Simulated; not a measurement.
# The cost of calculations on SiH4S2O2

SiH4S2O2 has 9 atoms, and is taken here as neutral and with spin multiplicity 1. A run at the CCSD(T)/def2-TZVPP level (244 basis functions) took 2.3 min, on 4 threads of an Arm Neoverse V1. Every run below took under five minutes.

Neighbour distances: Si–S 2.00 to 2.38 Å, Si–O 1.63 Å, S–H 1.34 to 1.49 Å, O–H 0.96 Å. The geometry comes from a search for a transition state. Single points, run with an electronic-structure code. Each run used 4 threads of an Arm Neoverse V1.

| Method | Basis | Energy (hartree) | Correlation energy (hartree) | HOMO–LUMO gap (eV) | Wall time | Notes |
| --- | --- | --- | --- | --- | --- | --- |
| BLYP-D4 | def2-TZVPP (244 functions) | −1238.95046 | – | – | 2.0 s |  |
| PBE-D4 | def2-TZVPP (244 functions) | −1238.32821 | – | – | 2.1 s |  |
| B97M-V | def2-TZVPP (244 functions) | −1238.64207 | – | – | 9.5 s |  |
| r²SCAN-D4 | def2-TZVPP (244 functions) | −1238.81995 | – | – | 4.7 s |  |
| HF | STO-3G (41 functions) | −1221.90982 | – | – | 0.15 s |  |
| B3LYP-D4 | def2-TZVPP (244 functions) | −1239.03107 | – | – | 3.2 s |  |
| PBE0-D4 | def2-TZVPP (244 functions) | −1238.41426 | – | 6.35 | 3.4 s |  |
| ωB97M-V | def2-TZVPP (244 functions) | −1238.85603 | – | – | 9.5 s |  |
| B2PLYP | def2-TZVPP (244 functions) | −1238.49282 | – | – | 6.0 s | 17 frozen orbitals |
| MP2 | def2-QZVPP (444 functions) | −1237.35908 | −1.05452 | – | 18 s | 17 frozen orbitals |
| RPA@PBE | def2-TZVPP (244 functions) | −1237.74173 | −1.54598 | – | 4.8 s | 17 frozen orbitals |
| CCSD(T) | def2-TZVPP (244 functions) | −1237.31649 | −1.05106 | – | 2.3 min | 17 frozen orbitals |

With matching settings and hardware, B2PLYP/def2-TZVPP took about 2.9 times as long as PBE-D4/def2-TZVPP, RPA@PBE/def2-TZVPP about 2.3 times and CCSD(T)/def2-TZVPP about 65 times. No ratio to PBE-D4/def2-TZVPP is drawn for MP2/def2-QZVPP, since the runs differ in settings.

The CCSD(T)/def2-TZVPP run was launched with `dft run in.yaml --threads 4 --pin off --events-out ev --progress --plain --max-ram 9574MiB`.

Each time is the wall time of a single run on a host shared with other jobs, which makes it rough. The program was a development build of December 2026, and later builds may differ in speed. Unless noted, its times include a search for a lower state from other starts. Results belong to these settings; their convergence is not shown here.
